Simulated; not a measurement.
# The cost of calculations on AlSnSi2H6

AlSnSi2H6 has 10 atoms, and is taken here with a charge of +1 and with spin multiplicity 1. A run at the r²SCAN-D4/def2-SVP level (110 basis functions) needed 3.3 s, on 2 threads of an Intel Xeon 6975P-C (Granite Rapids). Every run below took under ten seconds.

Neighbour distances include: Al–Sn 2.59 Å, Si–Si 2.44 Å, Al–Si 2.51 to 2.54 Å, Si–H 1.51 Å. No bond of normal length joins AlSnSi2H5 and H, which come within 2.02 Å. Single points, run with an electronic-structure code. Each one ran with 2 threads of an Intel Xeon 6975P-C (Granite Rapids).
- r²SCAN-D4 (def2-SVP, 110 functions; no search from other starts; core potential): 3.3 s; energy −1038.53802 hartree
- HF (STO-3G, 60 functions): 1.1 s; energy −6776.33636 hartree

No ratio is drawn from the two times, since the runs differ in settings.

The r²SCAN-D4/def2-SVP run was launched with `dft run input.yaml --threads 2 --pin off --max-ram 4350MiB --events-out events.jsonl --progress --plain --runs-dir runs`.

Each time is the wall time of a single run on a host shared with other jobs, which makes it rough. The times of the program are those of a development build of December 2026. Unless noted, its times include a search for a lower state from other starts. Results belong to these settings; their convergence is not shown here.
